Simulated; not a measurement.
# What r²SCAN and CCSD(T) cost for CF2OSi

CF2OSi (SMILES O=C=[Si](F)F) has 5 atoms, and is taken here as neutral and with spin multiplicity 1. A run at the CCSD(T)/def2-TZVP level (161 basis functions) took 79 s, on 1 thread of an Arm Neoverse V1. Every run below took under five minutes.

Neighbour distances: Si–F 1.63 Å, Si–C 2.22 Å, C–O 1.14 Å. Single points, computed with an electronic-structure code. Each run used 1 thread of an Arm Neoverse V1.
- PBE0 (def2-TZVPD, 200 functions; also forces): 7.5 s; energy −602.29335 hartree, HOMO–LUMO gap 4.66 eV, dipole 1.92 D
- CCSD(T) (def2-TZVP, 161 functions; 9 frozen orbitals): 79 s; energy −601.78414 hartree, correlation energy −1.01075 hartree

No cost ratio is given, since the runs differ in settings.

Another geometry was used too. Neighbour distances: Si–F 1.60 Å, Si–C 1.87 Å, C–O 1.16 Å. Single point, run with an electronic-structure code. Settings: def2-SVP (74 functions); no search from other starts. r²SCAN-D4 took 1.6 s on 1 thread of an Arm Neoverse V1. Result: energy −602.05093 hartree.

The CCSD(T)/def2-TZVP run was launched with `dft run input.yaml --threads 1 --pin off --max-ram 2610MiB --events-out events.jsonl --progress --plain --runs-dir runs`.

Times are wall-clock times, each measured once on a shared host, where other jobs can slow it. The times of the program are those of a development build of December 2026. Unless noted, its times include a search for a lower state from other starts. Results belong to these settings; their convergence is not shown here.
